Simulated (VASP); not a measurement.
# P47Br: results and run times by method

The system is a slab of composition P47Br. A run at the HSE06 level (48 atoms, 1×1×1 k mesh) finished in 20 min in VASP, on one NVIDIA H100 GPU and 4 MPI ranks on an AMD EPYC 7R13 (Zen 3).

Cell: 48 atoms, edges of 13.141, 13.298 and 18.000 Å, angles of 90°. Single points with forces and stress, computed with VASP 6.6.1. Settings: plane waves to 400 eV with PAW (Br, P); a 1×1×1 k mesh; no spin polarisation.

| Method | Largest force (eV/Å) | Wall time | Hardware | Notes |
| --- | --- | --- | --- | --- |
| PBEsol | 0.057 | 14 min | 1 MPI rank, Intel Xeon (Emerald Rapids) |  |
| HSE06 | 0.373 | 20 min | 1 × NVIDIA H100 + 4 MPI ranks, AMD EPYC 7R13 (Zen 3) | PRECFOCK = Fast |

No cost ratio is given, since the runs differ in hardware and settings. The time of HSE06 includes a first step with PBE, which took 2.5 min. A busy host probably lengthened the run of HSE06.

Each step of the HSE06 run was launched with `mpirun -np 4 vasp_gam > vasp.out`.

Each time is the wall time of a single run on a shared host, where other jobs can slow it. Other jobs may have used the GPU too. The results hold for the settings shown, and need not be converged.
